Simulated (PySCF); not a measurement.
# The cost of calculations on C6H11N3

C6H11N3 (SMILES CC(C)c1cnn(C)n1) has 20 atoms, and is taken here as neutral and with spin multiplicity 1. An NMR calculation at the PBE0/pcSseg-1 level (208 basis functions) finished in 33 s in PySCF, on 1 thread of an Arm Neoverse V2. Every run below took under a minute.

Neighbour distances: N–N 1.31 to 1.32 Å, C–N 1.33 to 1.44 Å, C–C 1.41 to 1.53 Å, C–H 1.09 to 1.10 Å. NMR calculations, computed with PySCF 2.14.0 (with in-house routines). Settings: pcSseg-1 (208 functions); density fitting. Hardware for each run: 1 thread of an Arm Neoverse V2.

| Method | Mean C shielding (ppm) | Mean H shielding (ppm) | HOMO–LUMO gap (eV) | Wall time | Notes |
| --- | --- | --- | --- | --- | --- |
| PBE0 | 115.1 | 28.49 | 7.18 | 33 s | continuum solvent, acetonitrile |
| WP04 | 101.5 | 28.96 | 6.12 | 32 s |  |

No ratio is drawn from the two times, since the runs differ in settings.

Times are wall-clock times, each measured once on a host shared with other jobs, which makes it rough. Results belong to these settings; their convergence is not shown here.
